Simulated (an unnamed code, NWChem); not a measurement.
# The cost of calculations on HfH2O2ClF

HfH2O2ClF has 7 atoms, and is taken here as neutral and with spin multiplicity 1. A run at the MP2/def2-SVPD level (147 basis functions) needed 3.6 min in NWChem, on 1 thread of an Intel Xeon Platinum 8375C (Ice Lake).

Neighbour distances at the start: Hf–Cl 2.52 Å, Hf–F 1.98 Å, Hf–O 2.07 Å, O–H 1.01 Å. Geometry optimisations, computed with the unnamed code. Settings: def2-SVP (102 functions); core potential.
- BLYP-D4: energy −759.63661 hartree, dipole 3.76 D
- r²SCANh-D4: energy −759.52644 hartree, dipole 3.78 D

Another geometry was used too. Neighbour distances: Hf–Cl 2.37 Å, Hf–F 1.91 Å, Hf–O 1.90 Å, O–H 0.95 Å. Single points with forces, computed with NWChem 7.3.0. Settings: def2-SVPD (147 functions); core potential.
- PBE0: 61 s on 1 thread of an Intel Xeon 6975P-C (Granite Rapids); energy −759.28817 hartree, HOMO–LUMO gap 8.59 eV, dipole 3.70 D
- MP2 (8 frozen orbitals): 3.6 min on 1 thread of an Intel Xeon Platinum 8375C (Ice Lake); energy −758.28628 hartree, correlation energy −0.98603 hartree

No ratio is drawn from the two times, since the runs differ in hardware and settings.

The MP2/def2-SVPD run was launched with `nwchem m1.nw > m1.out`.

Each time is the wall time of a single run on a shared host, where other jobs can slow it. The results hold for the settings shown, and need not be converged.
